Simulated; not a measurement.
# Timings for BSiH5S2: SVWN5 and PBE-QIDH

BSiH5S2 has 9 atoms, and is taken here with a charge of −1 and with spin multiplicity 2. A run at the PBE-QIDH/def2-TZVPP level (227 basis functions) needed 2.5 min, on 2 threads of an Arm Neoverse N1.

Neighbour distances include: S–S 2.05 Å, B–S 1.90 to 1.98 Å, B–Si 2.01 Å, S–H 1.35 Å. Single point, run with an electronic-structure code. Settings: def2-TZVP (172 functions); unrestricted. SVWN5 took 21 s on 2 threads of an Arm Neoverse N1. Result: energy −1109.57681 hartree.

Another geometry was used too. Neighbour distances include: S–S 1.83 Å, B–S 1.99 to 2.00 Å, B–Si 1.99 Å, S–H 1.36 Å. The geometry need not be a minimum. Single point with forces, computed with an electronic-structure code. Settings: def2-TZVPP (227 functions); unrestricted. PBE-QIDH (16 frozen orbitals) took 2.5 min on 2 threads of an Arm Neoverse N1. Result: energy −1112.98858 hartree.

The PBE-QIDH/def2-TZVPP run was launched with `dft run in.yaml --threads 2 --pin off --events-out ev --progress --plain --max-ram 4352MiB`.

Each time is the wall time of a single run on a host shared with other jobs, which makes it rough. The program was a development build of December 2026, and later builds may differ in speed. Unless noted, its times include a search for a lower state from other starts. The results hold for the settings shown, and need not be converged.
